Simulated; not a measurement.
# C3H6F at 2 levels of theory: results, times and hardware

C3H6F (SMILES C[C-](C)F) has 10 atoms, and is taken here with a charge of −1 and with spin multiplicity 3, which need not be its ground state. A run at the PBE0/def2-TZVPD level (205 basis functions) finished in 23 s, on 2 threads of an Arm Neoverse V1. Every run below took under a minute.

Neighbour distances: C–F 1.51 Å, C–C 1.51 Å, C–H 1.10 to 1.14 Å. Single point, computed with an electronic-structure code. Settings: def2-TZVPD (205 functions); unrestricted. PBE0 took 23 s on 2 threads of an Arm Neoverse V1. Result: energy −217.48530 hartree.

Another geometry was used too. Neighbour distances: C–F 1.52 Å, C–C 1.54 Å, C–H 1.09 to 1.11 Å. Single point, run with an electronic-structure code. Settings: def2-SVPD (131 functions); unrestricted; no search from other starts. r²SCAN-D4 took 6.6 s on 2 threads of an Arm Neoverse V1. Result: energy −217.35096 hartree.

The PBE0/def2-TZVPD run was launched with `dft run input.yaml --threads 2 --pin off --max-ram 4350MiB --events-out events.jsonl --progress --plain --runs-dir runs`.

Each time is the wall time of a single run on a host shared with other jobs, which makes it rough. The program was a development build of December 2026, and later builds may differ in speed. Unless noted, its times include a search for a lower state from other starts. Results belong to these settings; their convergence is not shown here.
